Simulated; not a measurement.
# Ni18Al18H2 at 3 levels of theory: results, times and hardware

The system is a slab of composition Ni18Al18H2. A relaxation of the atoms at the r²SCAN level (38 atoms, 8×8×1 k mesh) took 18 min, on 8 threads of an Arm Neoverse V1.

Starting cell: 38 atoms, edges of 5.000, 5.000 and 32.331 Å, angles of 90°, 90° and 70.5°. Relaxations of the atoms, computed with an electronic-structure code. Further output: fields on a grid. Settings: an 8×8×1 k mesh; no spin polarisation. Each one ran with 8 threads of an Arm Neoverse V1.

| Method | Basis | Gap (eV) | Wall time |
| --- | --- | --- | --- |
| LDA | PAW, 420 eV | none | 11 min |
| PBE | PAW, 420 eV | none | 9.6 min |
| r²SCAN | PAW, 500 eV | none | 18 min |

No ratio to PBE is drawn for r²SCAN, since the runs differ in settings.

The r²SCAN run was launched with `dft run input.yaml --threads 8 --pin off --max-ram 45056MiB --backend cpu --events-out ev --progress --plain --runs-dir out`.

Each time is the wall time of a single run on a host shared with other jobs, which makes it rough. The program was a development build of December 2026, and later builds may differ in speed. The results hold for the settings shown, and need not be converged.
